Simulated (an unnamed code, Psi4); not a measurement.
# How long does B3LYP take for C2H3BFN?

C2H3BFN has 8 atoms, and is taken here with a charge of −1 and with spin multiplicity 2. A run at the B3LYP/def2-SVPD level (127 basis functions) took 24 s in Psi4, on 1 thread of an AMD EPYC 7R43 (Zen 3).

Neighbour distances: B–F 1.32 Å, C–N 1.30 to 1.52 Å, B–C 1.57 to 1.59 Å, C–H 1.09 to 1.10 Å. Single point, computed with Psi4 1.11. Settings: def2-SVPD (127 functions); unrestricted; density fitting. B3LYP took 24 s on 1 thread of an AMD EPYC 7R43 (Zen 3). Result: energy −257.28011 hartree.

The highest filled level lies above zero in at least one run, where the extra charge is then held only by the finite basis.

Another geometry was used too. Neighbour distances: B–F 1.33 Å, C–N 1.29 to 1.55 Å, B–C 1.52 to 1.63 Å, C–H 1.07 to 1.09 Å. The geometry need not be a minimum. Single point with forces, run with the unnamed code. Settings: STO-3G (28 functions); unrestricted; density fitting; BHLYP. Result: energy −253.76496 hartree.

The B3LYP/def2-SVPD run was launched with `psi4 calc.in calc.out -n 1`.

Each time is the wall time of a single run on a host shared with other jobs, which makes it rough. The unnamed code was a development build of December 2026. The results hold for the settings shown, and need not be converged.
